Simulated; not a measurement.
# The cost of calculations on C3H9NSi

C3H9NSi (SMILES C=CN[SiH2]C) has 14 atoms, and is taken here as neutral and with spin multiplicity 1. A run at the CCSD(T)/def2-TZVPP level (292 basis functions) took 5.5 s, on one NVIDIA H100 GPU and 2 threads of an AMD EPYC 7R13 (Zen 3). Every run below took under ten seconds.

Neighbour distances include: Si–N 1.73 Å, Si–C 1.86 Å, C–N 1.38 Å, C–C 1.33 Å. Single points, computed with an electronic-structure code. Each one ran with one NVIDIA H100 GPU and 2 threads of an AMD EPYC 7R13 (Zen 3).

| Method | Basis | Energy (hartree) | Correlation energy (hartree) | HOMO–LUMO gap (eV) | Dipole (D) | Wall time | Notes |
| --- | --- | --- | --- | --- | --- | --- | --- |
| PBE-D4 | def2-TZVPP (292 functions) | −463.68780 | – | 4.71 | 1.65 | 3.0 s | also forces |
| r²SCAN-D4 | def2-TZVPP (292 functions) | −463.93701 | – | 5.19 | 1.67 | 3.2 s | also forces |
| B3LYP-D4 | def2-TZVPP (292 functions) | −464.11696 | – | 6.28 | 1.58 | 3.5 s | also forces |
| PBE0-D4 | def2-TZVPP (292 functions) | −463.73942 | – | 6.74 | – | 2.6 s |  |
| ωB97X-V | def2-TZVPP (292 functions) | −463.96937 | – | 10.94 | – | 4.3 s |  |
| B2PLYP | def2-TZVPP (292 functions) | −463.78919 | – | – | – | 2.9 s | 9 frozen orbitals |
| MP2 | def2-QZVPP (568 functions) | −463.23279 | −0.89587 | – | – | 4.5 s | 9 frozen orbitals |
| CCSD(T) | def2-TZVPP (292 functions) | −463.24871 | −0.92933 | – | – | 5.5 s | 9 frozen orbitals |

No ratio to PBE-D4/def2-TZVPP is drawn for the higher levels, because of different settings or a GPU on a shared host.

The CCSD(T)/def2-TZVPP run was launched with `dft run in.yaml --threads 2 --pin off --events-out ev --progress --plain --max-ram 22528MiB --backend cuda --devices 0, --max-vram 18GiB`.

Each time is the wall time of a single run on a shared host, where other jobs can slow it. Other jobs may have used the GPU too. The times of the program are those of a development build of December 2026. Unless noted, its times include a search for a lower state from other starts. Results belong to these settings; their convergence is not shown here.
